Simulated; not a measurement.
# MoSi47C48 at 2 levels of theory: results, times and hardware

The system is a supercell of composition MoSi47C48. A run at the HSE06 level (96 atoms, 1×1×1 shifted k mesh) took 29 s, on one NVIDIA GB200 GPU and 8 threads of an Arm Neoverse V2.

Cell: 96 atoms, edges of 9.234, 10.663 and 10.076 Å, angles of 90°, 10.33 Å³ per atom. Single points with forces, populations and analysis of states, computed with an electronic-structure code. Settings: a 1×1×1 shifted k mesh; spin-polarised; symmetry off. Each run used one NVIDIA GB200 GPU and 8 threads of an Arm Neoverse V2.
- r²SCAN (plane waves to 500 eV with PAW): 5.6 s; gap 1.59 eV, largest force 0.357 eV/Å, net moment 2.00 μB
- HSE06 (plane waves to 420 eV with PAW): 29 s; largest force 0.269 eV/Å

No cost ratio is given, since the runs differ in settings. At one k point in this cell, the results of HSE06 may be off.

The HSE06 run was launched with `dft run in.yaml --threads 8 --pin off --max-ram 118750MiB --runs-dir r --events-out ev --progress --plain --backend cuda --devices 0, --max-vram 170GiB`.

Each time is the wall time of a single run on a host shared with other jobs, which makes it rough. Other jobs may have used the GPU too. The times of the program are those of a development build of December 2026. With spin, its times can include a search for a lower state. Gaps lie between the cell's highest filled and lowest empty level on the k mesh. Results belong to these settings; their convergence is not shown here.
